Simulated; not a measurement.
# Timings for Ca3Mg: PBE, r²SCAN and more

The system is a crystal of composition Ca3Mg. A relaxation of cell and atoms at the r²SCAN level (4 atoms, 12×12×12 k mesh) needed 4.7 min, on 1 thread of an Arm Neoverse V1. Every run below took under five minutes.

Starting cell: 4 atoms, space group I4/mmm, edges of 6.481 Å, angles of 131.9°, 131.9° and 70.4°, 36.96 Å³ per atom. Relaxations of cell and atoms, run with an electronic-structure code. Settings: a 12×12×12 k mesh; no spin polarisation.

| Method | Basis | Relaxed volume (Å³/atom) | Gap (eV) | Wall time | Hardware | Notes |
| --- | --- | --- | --- | --- | --- | --- |
| PBE | PAW, 420 eV | 36.51 | none | 85 s | 1 thread, Arm Neoverse V2 |  |
| PBEsol | PAW, 420 eV | 35.15 | none | 1.9 min | 1 thread, Arm Neoverse V2 | also fields on a grid |
| r²SCAN | PAW, 500 eV | 36.88 | none | 4.7 min | 1 thread, Arm Neoverse V1 |  |

No ratio to PBE is drawn for r²SCAN, since the runs differ in hardware and settings.

The r²SCAN run was launched with `dft run input.yaml --threads 1 --pin off --max-ram 3072MiB --backend cpu --events-out ev --progress --plain --runs-dir out`.

Times are wall-clock times, each measured once on a shared host, where other jobs can slow it. The program was a development build of December 2026, and later builds may differ in speed. Results belong to these settings; their convergence is not shown here.
